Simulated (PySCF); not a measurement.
What ωB97X-D and PBE0 cost for C3H7AsBN

C3H7AsBN (SMILES C#CCNB[AsH2]) has 13 atoms, and is taken here as neutral and with spin multiplicity 1. An NMR calculation at the PBE0/pcSseg-1 level (161 basis functions) needed 45 s in PySCF, on 1 thread of an Intel Xeon at 2.5 GHz. Every run below took under a minute.

Neighbour distances include: B–As 2.02 Å, C–N 1.45 Å, C–C 1.20 to 1.45 Å, B–N 1.38 Å. NMR calculation with field gradients, run with PySCF 2.14.0 (with in-house routines). Settings: pcSseg-1 (161 functions); density fitting. PBE0 took 45 s on 1 thread of an Intel Xeon at 2.5 GHz. Result: mean C shielding 116.4 ppm, mean H shielding 28.11 ppm, HOMO–LUMO gap 6.94 eV.

Another geometry was used too. Neighbour distances include: B–As 2.03 Å, C–N 1.45 Å, C–C 1.20 to 1.45 Å, B–N 1.38 Å. NMR calculation, run with PySCF 2.14.0 (with in-house routines). Settings: pcSseg-1 (161 functions); density fitting; continuum solvent, tetrahydrofuran. ωB97X-D took 19 s on 1 thread of an AMD EPYC 7B13 (Zen 3). Result: mean C shielding 117.5 ppm, mean H shielding 28.10 ppm, HOMO–LUMO gap 10.60 eV.

Each time is the wall time of a single run on a host shared with other jobs, which makes it rough. The results hold for the settings shown, and need not be converged.
